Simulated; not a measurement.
# C2H2Be2O at 2 levels of theory: results, times and hardware

C2H2Be2O (SMILES [BeH][O][Be][C]#C) has 7 atoms, and is taken here as neutral and with spin multiplicity 1. A run at the CCSD(T)/def2-TZVPP level (159 basis functions) finished in 23 s, on 1 thread of an Arm Neoverse N1. Every run below took under a minute.

Neighbour distances include: C–C 1.23 Å, Be–O 1.42 to 1.43 Å, Be–C 1.63 Å, C–H 1.08 Å. Single points, computed with an electronic-structure code. Hardware for each run: 1 thread of an Arm Neoverse N1.

| Method | Basis | Energy (hartree) | Correlation energy (hartree) | HOMO–LUMO gap (eV) | Dipole (D) | Wall time | Notes |
| --- | --- | --- | --- | --- | --- | --- | --- |
| PBE0 | def2-TZVPD (176 functions) | −182.02605 | – | 7.62 | 0.69 | 10 s | also forces |
| CCSD(T) | def2-TZVPP (159 functions) | −181.91098 | −0.72179 | – | – | 23 s | 3 frozen orbitals |

No ratio is drawn from the two times, since the runs differ in settings.

The CCSD(T)/def2-TZVPP run was launched with `dft run input.yaml --threads 1 --pin off --max-ram 2610MiB --events-out events.jsonl --progress --plain --runs-dir runs`.

Each time is the wall time of a single run on a shared host, where other jobs can slow it. The times of the program are those of a development build of December 2026. Unless noted, its times include a search for a lower state from other starts. The results hold for the settings shown, and need not be converged.
